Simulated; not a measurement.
# In13Ga3N16 at 2 levels of theory: results, times and hardware

The system is a periodic cell of composition In13Ga3N16. A run at the HSE06 level (128 atoms, 1×1×1 k mesh) took 82 s, on one NVIDIA GB200 GPU and 8 threads of an Arm Neoverse V2. Every run below took under five minutes.

Cell: 128 atoms, space group P1, edges of 13.840 Å, angles of 60°, 14.65 Å³ per atom. Single point with forces, populations and analysis of states, run with an electronic-structure code. Settings: plane waves to 420 eV with PAW; a 1×1×1 k mesh; no spin polarisation. HSE06 took 82 s on one NVIDIA GB200 GPU and 8 threads of an Arm Neoverse V2. Result: gap 0.84 eV, largest force 0.136 eV/Å.

Starting cell: 128 atoms, space group P1, edges of 13.842 Å, angles of 60°, 14.65 Å³ per atom. Relaxation of the atoms and part of the cell, computed with an electronic-structure code. Further output: populations. Settings: plane waves to 420 eV with PAW; a 1×1×1 shifted k mesh; no spin polarisation. PBEsol took 7.0 s on one NVIDIA GB200 GPU and 8 threads of an Arm Neoverse V2. Result: relaxed volume 14.65 Å³/atom, gap 1.29 eV.

The HSE06 run was launched with `dft run in.yaml --threads 8 --pin off --max-ram 118750MiB --runs-dir r --events-out ev --progress --plain --backend cuda --devices 0, --max-vram 170GiB`.

Times are wall-clock times, each measured once on a shared host, where other jobs can slow it. Other jobs may have used the GPU too. The times of the program are those of a development build of December 2026. Gaps are read on the k mesh, which can miss the band edges. Results belong to these settings; their convergence is not shown here.
